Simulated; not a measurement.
# How long does MP2 take for Mo5?

Mo5 has 5 atoms, and is taken here as neutral and with spin multiplicity 3, which need not be its ground state. A run at the MP2/def2-TZVP level (200 basis functions) finished in 15 s, on 4 threads of an Arm Neoverse V1, building on an earlier run. Every run below took under five minutes.

Neighbour distances: Mo–Mo 2.26 to 3.50 Å. Single points, run with an electronic-structure code. Settings: def2-TZVP (200 functions); unrestricted; no search from other starts; core potential; started from an earlier run. Hardware for each run: 4 threads of an Arm Neoverse V1.
- PBE-D4: 20 s; energy −341.17335 hartree
- r²SCAN-D4: 77 s; energy −341.12841 hartree
- CAM-B3LYP-D4: 62 s; energy −340.55487 hartree
- PBE0-D4: 49 s; energy −340.84923 hartree
- r²SCANh-D4: 1.7 min; energy −340.98739 hartree
- MP2 (no frozen orbitals): 15 s; energy −339.34984 hartree, correlation energy −1.91773 hartree

No ratio to PBE-D4 is drawn for the higher levels, because of a start from an earlier run. ⟨S²⟩ of the unrestricted determinant reaches 10.80, against 2.00 for a pure spin state.

The MP2 run was launched with `dft run in.yaml --threads 4 --pin off --events-out ev --progress --plain --max-ram 4787MiB`.

Times are wall-clock times, each measured once on a shared host, where other jobs can slow it. The times of the program are those of a development build of December 2026. The results hold for the settings shown, and need not be converged.
